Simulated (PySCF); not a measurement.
# C10H9BrO: results and run times by method

C10H9BrO (SMILES CC(=O)c1cc(Br)c2c(c1)CC2) has 21 atoms, and is taken here as neutral and with spin multiplicity 1. A run at the PBE0/def2-SVP level (231 basis functions) took 15 s in PySCF, on 1 thread of an AMD EPYC 9B45 (Zen 5). Every run below took under a minute.

Neighbour distances: C–Br 1.91 Å, C–O 1.21 Å, C–C 1.37 to 1.56 Å, C–H 1.08 to 1.09 Å. NMR calculation, run with PySCF 2.14.0 (with in-house routines). Settings: 6-31G* (204 functions); density fitting. ωB97X-D took 38 s on 1 thread of an AMD EPYC 9B45 (Zen 5). Result: mean C shielding 90.4 ppm, mean H shielding 28.57 ppm, HOMO–LUMO gap 9.09 eV.

The geometry is the same as above. Single point, computed with PySCF 2.14.0 (with in-house routines). Settings: def2-SVP (231 functions); density fitting. PBE0 took 15 s on 1 thread of an AMD EPYC 9B45 (Zen 5). Result: energy −3034.35804 hartree, HOMO–LUMO gap 5.55 eV, dipole 1.82 D.

Each time is the wall time of a single run on a host shared with other jobs, which makes it rough. Results belong to these settings; their convergence is not shown here.
